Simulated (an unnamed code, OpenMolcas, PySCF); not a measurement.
# CH2ClNO: results and run times by method

CH2ClNO (SMILES N=C(O)Cl) has 6 atoms, and is taken here as neutral and with spin multiplicity 1. A run at the CCSD(T)/def2-TZVPP level (163 basis functions) needed 30 s in the unnamed code, on 2 threads of an Arm Neoverse V1.

Neighbour distances include: C–Cl 1.74 Å, C–O 1.33 Å, C–N 1.25 Å, O–H 0.97 Å. Single points, computed with the unnamed code. Each run used 2 threads of an Arm Neoverse V1.

| Method | Basis | Energy (hartree) | Correlation energy (hartree) | HOMO–LUMO gap (eV) | Dipole (D) | Wall time | Notes |
| --- | --- | --- | --- | --- | --- | --- | --- |
| BLYP-D4 | def2-TZVPP (163 functions) | −629.53859 | – | 6.07 | – | 1.4 s |  |
| revPBE-D4 | def2-TZVPP (163 functions) | −629.45146 | – | 6.12 | – | 2.0 s |  |
| B97M-V | def2-TZVPP (163 functions) | −629.41594 | – | 6.88 | – | 6.0 s |  |
| r²SCAN-D4 | def2-TZVPP (163 functions) | −629.45157 | – | 6.66 | 0.52 | 3.7 s | also forces |
| CAM-B3LYP-D4 | def2-TZVPP (163 functions) | −629.51636 | – | 11.22 | – | 2.3 s |  |
| HSE06-D4 | def2-TZVPP (163 functions) | −629.21702 | – | 7.83 | – | 2.2 s |  |
| PBE0-D4 | def2-TZVPP (163 functions) | −629.23279 | – | 8.62 | – | 2.0 s |  |
| PBE-QIDH | def2-TZVPP (163 functions) | −629.11766 | – | – | – | 3.8 s | 8 frozen orbitals |
| MP2 | def2-QZVPP (301 functions) | −628.78922 | −0.84927 | – | – | 10 s | 8 frozen orbitals |
| RPA@PBE | def2-TZVPP (163 functions) | −629.09486 | −1.22340 | – | – | 3.3 s | 8 frozen orbitals |
| CCSD(T) | def2-TZVPP (163 functions) | −628.76146 | −0.84181 | – | – | 30 s | 8 frozen orbitals |

With matching settings and hardware, PBE-QIDH/def2-TZVPP took about 2.7 times as long as BLYP-D4/def2-TZVPP, RPA@PBE/def2-TZVPP about 2.3 times and CCSD(T)/def2-TZVPP about 21 times. No ratio to BLYP-D4/def2-TZVPP is drawn for r²SCAN-D4/def2-TZVPP or MP2/def2-QZVPP, since the runs differ in settings.

Neighbour distances include: C–Cl 1.74 Å, C–O 1.33 Å, C–N 1.25 Å, O–H 0.97 Å. The geometry need not be a minimum. Single points, run with PySCF 2.14.0. Settings: 6-311+G** (108 functions).

| Method | Energy (hartree) | Correlation energy (hartree) | HOMO–LUMO gap (eV) | Dipole (D) | Hardware | Notes |
| --- | --- | --- | --- | --- | --- | --- |
| B3LYP | −629.55806 | – | 7.96 | 0.51 | 1 thread, Intel Xeon at 2.5 GHz (Skylake/Cascade Lake) | also forces |
| MP2 | −628.54578 | −0.65436 | – | – | 1 thread, Intel Xeon at 2.5 GHz (Skylake/Cascade Lake) | 8 frozen orbitals; also forces |
| CCSD(T) | −628.59072 | −0.69930 | – | – | 1 thread, Intel Xeon Platinum 8488C (Sapphire Rapids) | 8 frozen orbitals |

No ratio to B3LYP is drawn for MP2 or CCSD(T), because of different hardware or settings or possibly different loads on the hosts. MP2 gives 94 % of the correlation energy of CCSD(T).

The geometry is the same as just above. Single points, run with OpenMolcas 26.06. Hardware for each run: 1 thread of an Arm Neoverse V1.

| Method | Basis | Energy (hartree) | Correlation energy (hartree) | HOMO–LUMO gap (eV) | Dipole (D) | Notes |
| --- | --- | --- | --- | --- | --- | --- |
| HF | def2-SVP (70 functions) | −627.55563 | – | 16.44 | 0.52 | also forces |
| PBE0 | def2-SVP (70 functions) | −628.87012 | – | 8.80 | 0.59 | also forces |
| MP2 | def2-SVP (70 functions) | −628.16819 | −0.61256 | – | – | 8 frozen orbitals |
| CCSD(T) | ANO-L-MB (26 functions) | −627.67255 | −0.18508 | – | – | 8 frozen orbitals; RICD fitting |

The CCSD(T)/def2-TZVPP run was launched with `dft run in.yaml --threads 2 --pin off --events-out ev --progress --plain --max-ram 4352MiB`.

Each time is the wall time of a single run on a host shared with other jobs, which makes it rough. The times of the unnamed code are those of a development build of December 2026. Unless noted, its times include a search for a lower state from other starts. Results belong to these settings; their convergence is not shown here.
